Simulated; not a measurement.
# CH2AlN at 2 levels of theory: results, times and hardware

CH2AlN (SMILES [CH-]1[NH][Al+]1) has 5 atoms, and is taken here as neutral and with spin multiplicity 1. A run at the r²SCAN-D4/def2-SVP level (56 basis functions) took 3.6 s, on 1 thread of an AMD EPYC (Zen 3). Every run below took under ten seconds.

Neighbour distances include: Al–N 1.98 Å, Al–C 2.06 Å, C–N 1.29 Å, N–H 1.02 Å. Single points, computed with an electronic-structure code. Hardware for each run: 1 thread of an AMD EPYC (Zen 3).

| Method | Basis | Energy (hartree) | Wall time | Notes |
| --- | --- | --- | --- | --- |
| r²SCAN-D4 | def2-SVP (56 functions) | −336.20343 | 3.6 s | no search from other starts |
| HF | STO-3G (21 functions) | −331.23189 | 0.41 s |  |

No ratio is drawn from the two times, since the runs differ in settings.

The r²SCAN-D4/def2-SVP run was launched with `dft run input.yaml --threads 1 --pin off --max-ram 2610MiB --events-out events.jsonl --progress --plain --runs-dir runs`.

Each time is the wall time of a single run on a shared host, where other jobs can slow it. The program was a development build of December 2026, and later builds may differ in speed. Unless noted, its times include a search for a lower state from other starts. Results belong to these settings; their convergence is not shown here.
